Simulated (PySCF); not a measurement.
Timings for C6H7F3O: PBE0 and B3LYP

C6H7F3O (SMILES FC(F)C1CCC2OC21F) has 17 atoms, and is taken here as neutral and with spin multiplicity 1. A TDDFT calculation at the B3LYP/def2-SVPD level (268 basis functions) finished in 2.5 min in PySCF, on 1 thread of an Intel Xeon at 2.5 GHz. Every run below took under five minutes.

Neighbour distances: C–F 1.34 to 1.35 Å, C–O 1.38 to 1.44 Å, C–C 1.45 to 1.54 Å, C–H 1.09 to 1.10 Å. TDDFT calculation with polarisability, computed with PySCF 2.14.0 (with in-house routines). Settings: def2-SVPD (268 functions); density fitting; continuum solvent, cyclohexane. B3LYP (6 singlets) took 2.5 min on 1 thread of an Intel Xeon at 2.5 GHz. Result: lowest singlet excitation 7.69 eV, HOMO–LUMO gap 8.57 eV.

The geometry is the same as above. NMR calculation, computed with PySCF 2.14.0 (with in-house routines). Settings: pcSseg-1 (205 functions); density fitting; continuum solvent, cyclohexane. PBE0 took 97 s on 1 thread of an Intel Xeon at 2.5 GHz. Result: mean C shielding 121.7 ppm, mean H shielding 28.64 ppm, HOMO–LUMO gap 9.72 eV.

Each time is the wall time of a single run on a host shared with other jobs, which makes it rough. The results hold for the settings shown, and need not be converged.
